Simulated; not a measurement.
# What B2PLYP and HSE06 cost for C3H8O2Si

C3H8O2Si has 14 atoms, and is taken here with a charge of +1 and with spin multiplicity 2. A run at the HSE06-D3(BJ)/cc-pVTZ level (296 basis functions) took 13 s, on 4 threads of an Arm Neoverse V2. Every run below took under a minute.

Neighbour distances include: Si–O 1.65 to 1.66 Å, C–O 1.43 Å, C–C 1.51 Å, O–H 0.96 Å. Single point, computed with an electronic-structure code. Settings: cc-pVTZ (296 functions); unrestricted. HSE06-D3(BJ) took 13 s on 4 threads of an Arm Neoverse V2. Result: energy −558.47682 hartree.

Another geometry was used too. Neighbour distances include: Si–O 1.58 to 1.59 Å, C–O 1.37 Å, C–C 1.45 Å, O–H 0.92 Å. The geometry need not be a minimum. Single point with forces, computed with an electronic-structure code. Settings: 6-31G (74 functions); unrestricted. B2PLYP (10 frozen orbitals) took 6.5 s on 4 threads of an Arm Neoverse V2. Result: energy −558.10853 hartree.

The HSE06-D3(BJ)/cc-pVTZ run was launched with `dft run in.yaml --threads 4 --pin off --events-out ev --progress --plain --max-ram 11315MiB`.

Each time is the wall time of a single run on a host shared with other jobs, which makes it rough. The times of the program are those of a development build of December 2026. Unless noted, its times include a search for a lower state from other starts. The results hold for the settings shown, and need not be converged.
